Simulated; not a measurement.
# ZnSnSiH4O at 2 levels of theory: results, times and hardware

ZnSnSiH4O has 8 atoms, and is taken here as neutral and with spin multiplicity 1. A run at the r²SCAN-D4/def2-SVP level (109 basis functions) needed 2.9 s, on 2 threads of an Arm Neoverse V2. Every run below took under a minute.

Neighbour distances include: Sn–O 1.97 Å, Zn–Si 2.37 Å, Si–O 1.66 Å, Sn–H 1.96 Å. Single points, run with an electronic-structure code. Each one ran with 2 threads of an Arm Neoverse V2.

| Method | Basis | Energy (hartree) | HOMO–LUMO gap (eV) | Wall time | Notes |
| --- | --- | --- | --- | --- | --- |
| r²SCAN-D4 | def2-SVP (109 functions) | −2360.41406 | 2.47 | 2.9 s | no search from other starts; core potential |
| HF | STO-3G (63 functions) | −8082.20932 | – | 29 s |  |

No ratio is drawn from the two times, since the runs differ in settings.

The r²SCAN-D4/def2-SVP run was launched with `dft run input.yaml --threads 2 --pin off --max-ram 4350MiB --events-out events.jsonl --progress --plain --runs-dir runs`.

Each time is the wall time of a single run on a host shared with other jobs, which makes it rough. The times of the program are those of a development build of December 2026. Unless noted, its times include a search for a lower state from other starts. Results belong to these settings; their convergence is not shown here.
